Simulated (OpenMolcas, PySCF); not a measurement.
# What PBE and CCSD(T) cost for ZnCl

ZnCl has 2 atoms, and is taken here as neutral and with spin multiplicity 2. A run at the CCSD(T)/def2-TZVPP level (106 basis functions) needed 15 min in PySCF, on 1 thread of an Intel Xeon at 2.3 GHz.

Neighbour distances: Zn–Cl 2.16 Å. Single points, run with PySCF 2.14.0. Settings: def2-TZVPP (106 functions); unrestricted; density fitting. Each one ran with 1 thread of an Intel Xeon at 2.3 GHz.

| Method | Energy (hartree) | Correlation energy (hartree) | Dipole (D) | Wall time | Notes |
| --- | --- | --- | --- | --- | --- |
| PBE-D4 | −2239.17314 | – | 2.40 | 22 s |  |
| SVWN5 | −2235.26007 | – | 2.41 | 14 s |  |
| r²SCAN-D4 | −2239.58320 | – | 2.63 | 36 s |  |
| B3LYP-D4 | −2239.69664 | – | 2.66 | 17 s |  |
| PBE0-D4 | −2239.22908 | – | 2.72 | 74 s |  |
| ωB97M-V | −2239.50642 | – | 2.72 | 42 s |  |
| B2PLYP | −2239.31696 | – | – | 60 s | 10 frozen orbitals |
| MP2 | −2238.34846 | −0.99182 | – | 12 s | 10 frozen orbitals |
| CCSD(T) | −2238.30986 | −0.95322 | – | 15 min | 10 frozen orbitals |

No ratio to PBE-D4 is drawn for the higher levels, because of possibly different loads on the hosts. MP2 gives 104 % of the correlation energy of CCSD(T). A busy host probably lengthened several of these runs.

Another geometry was used too. Neighbour distances: Zn–Cl 2.21 Å. Single points, run with OpenMolcas 26.06. Each one ran with 1 thread of an Arm Neoverse V2.

| Method | Basis | Energy (hartree) | Dipole (D) | Notes |
| --- | --- | --- | --- | --- |
| r²SCAN | aug-cc-pVDZ (86 functions) | −2239.61748 | 2.96 | unrestricted; also forces |
| HF | aug-cc-pVDZ (86 functions) | −2237.39567 | 3.47 | unrestricted; also forces |
| B3LYP | cc-pVDZ (61 functions) | −2239.72365 | 2.81 | unrestricted; also forces |
| CCSD | ANO-R1 (52 functions) | −2255.91065 | – | 10 frozen orbitals; restricted open-shell; BSS |

No ratio to r²SCAN/aug-cc-pVDZ is drawn for B3LYP/cc-pVDZ or CCSD/ANO-R1, since the runs differ in settings.

The CCSD(T)/def2-TZVPP run was launched with `python input.py`.

Each time is the wall time of a single run on a shared host, where other jobs can slow it. Results belong to these settings; their convergence is not shown here.
